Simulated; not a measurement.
# What PBE and HSE06 cost for CuAl35N35

The system is a supercell of composition CuAl35N35. A run at the HSE06 level (71 atoms, 1×1×1 shifted k mesh) needed 9.5 min, on 8 threads of an Arm Neoverse V2, building on an earlier run.

Cell: 71 atoms, edges of 9.389, 9.389 and 10.035 Å, angles of 90°, 90° and 120°, 10.79 Å³ per atom. Single points with forces, run with an electronic-structure code. Settings: a 1×1×1 shifted k mesh; spin-polarised; total moment held. Each one ran with 8 threads of an Arm Neoverse V2.
- PBE (plane waves to 420 eV with PAW (an earlier set); started from an earlier run): 8.5 s; gap 0.21 eV, largest force 0.019 eV/Å, net moment 1.00 μB
- r²SCAN (plane waves to 500 eV with PAW (an earlier set)): 31 s; gap 0.41 eV, largest force 0.173 eV/Å, net moment 1.00 μB
- HSE06 (plane waves to 420 eV with PAW (an earlier set); started from an earlier run; also populations, field gradients and analysis of states): 9.5 min; gap 1.41 eV, largest force 0.403 eV/Å, net moment 1.00 μB

No ratio to PBE is drawn for r²SCAN or HSE06, since the runs differ in settings. The gap is 1.20 eV wider with HSE06 than with PBE.

The HSE06 run was launched with `dft run input.yaml --threads 8 --pin off --max-ram 19783MiB --backend cpu --events-out ev --progress --plain --runs-dir out`.

Times are wall-clock times, each measured once on a shared host, where other jobs can slow it. The times of the program are those of a development build of December 2026. With spin, its times can include a search for a lower state. Gaps lie between the cell's highest filled and lowest empty level on the k mesh. The 1×1×1 mesh is coarse, and a denser one would cost more. The results hold for the settings shown, and need not be converged.
